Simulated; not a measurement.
# What r²SCAN and CCSD(T) cost for CH6InN

CH6InN (SMILES [CH3][InH][NH2]) has 9 atoms, and is taken here as neutral and with spin multiplicity 1. A run at the CCSD(T)/def2-TZVP level (148 basis functions) finished in 44 s, on 2 threads of an Intel Xeon at 2.5 GHz (Skylake/Cascade Lake). Every run below took under a minute.

Neighbour distances include: In–N 2.02 Å, In–C 2.16 Å, In–H 1.73 Å, N–H 1.01 Å. Single points, computed with an electronic-structure code. Settings: core potential. Hardware for each run: 2 threads of an Intel Xeon at 2.5 GHz (Skylake/Cascade Lake).

| Method | Basis | Energy (hartree) | Correlation energy (hartree) | HOMO–LUMO gap (eV) | Dipole (D) | Wall time | Notes |
| --- | --- | --- | --- | --- | --- | --- | --- |
| PBE0 | def2-TZVPD (184 functions) | −286.51581 | – | 5.98 | 0.56 | 8.4 s | also forces |
| CCSD(T) | def2-TZVP (148 functions) | −285.77217 | −0.72744 | – | – | 44 s | 6 frozen orbitals |

No cost ratio is given, since the runs differ in settings.

Another geometry was used too. Neighbour distances include: In–N 2.03 Å, In–C 2.21 Å, In–H 1.73 Å, N–H 1.01 Å. Single point, computed with an electronic-structure code. Settings: def2-SVP (84 functions); no search from other starts; core potential. r²SCAN-D4 took 2.7 s on 2 threads of an Intel Xeon at 2.5 GHz (Skylake/Cascade Lake). Result: energy −286.51550 hartree.

The CCSD(T)/def2-TZVP run was launched with `dft run input.yaml --threads 2 --pin off --max-ram 4350MiB --events-out events.jsonl --progress --plain --runs-dir runs`.

Each time is the wall time of a single run on a shared host, where other jobs can slow it. The program was a development build of December 2026, and later builds may differ in speed. Unless noted, its times include a search for a lower state from other starts. The results hold for the settings shown, and need not be converged.
